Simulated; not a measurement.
# What r²SCAN and CCSD(T) cost for CFNaO

CFNaO has 4 atoms, and is taken here as neutral and with spin multiplicity 1. A run at the CCSD(T)/def2-TZVPP level (125 basis functions) finished in 13 s, on 2 threads of an Arm Neoverse V2. Every run below took under a minute.

Neighbour distances: Na–F 1.82 Å, Na–O 1.99 Å, Na–C 2.41 Å, C–O 1.16 Å. Single points, run with an electronic-structure code. Each run used 2 threads of an Arm Neoverse V2.
- r²SCAN-D4 (def2-SVP, 57 functions; no search from other starts): 0.74 s; energy −375.11513 hartree
- HF (STO-3G, 24 functions): 0.08 s; energy −369.11345 hartree

No cost ratio is given, since the runs differ in settings.

Another geometry was used too. Neighbour distances: Na–F 1.96 Å, Na–O 2.46 Å, Na–C 2.92 Å, C–O 1.14 Å. Single point, run with an electronic-structure code. Settings: def2-TZVPP (125 functions). CCSD(T) (4 frozen orbitals) took 13 s on 2 threads of an Arm Neoverse V2. Result: energy −374.98196 hartree, correlation energy −0.82467 hartree.

The CCSD(T)/def2-TZVPP run was launched with `dft run input.yaml --threads 2 --pin off --max-ram 4350MiB --events-out events.jsonl --progress --plain --runs-dir runs`.

Each time is the wall time of a single run on a host shared with other jobs, which makes it rough. The program was a development build of December 2026, and later builds may differ in speed. Unless noted, its times include a search for a lower state from other starts. Results belong to these settings; their convergence is not shown here.
